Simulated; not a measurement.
Timings for C3HF3N2S: HF and r²SCAN

C3HF3N2S (SMILES Fc1nnsc1C(F)F) has 10 atoms, and is taken here as neutral and with spin multiplicity 1. A run at the r²SCAN-D4/def2-SVP level (135 basis functions) took 0.74 s, on 4 threads of an Intel Xeon 6975P-C (Granite Rapids). Every run below took under ten seconds.

Neighbour distances include: N–S 1.64 Å, C–S 1.71 Å, C–F 1.32 to 1.35 Å, N–N 1.26 Å. Single points, run with an electronic-structure code. Each one ran with 4 threads of an Intel Xeon 6975P-C (Granite Rapids).

Method     Basis                     Energy (hartree)  Wall time  Notes
r²SCAN-D4  def2-SVP (135 functions)  −921.28963        0.74 s     no search from other starts
HF         STO-3G (50 functions)     −907.50568        0.14 s

No cost ratio is given, since the runs differ in settings.

The r²SCAN-D4/def2-SVP run was launched with:
    dft run input.yaml --threads 4 --pin off --max-ram 7830MiB --events-out events.jsonl --progress --plain --runs-dir runs

Times are wall-clock times, each measured once on a host shared with other jobs, which makes it rough. The program was a development build of December 2026, and later builds may differ in speed. Unless noted, its times include a search for a lower state from other starts. Results belong to these settings; their convergence is not shown here.
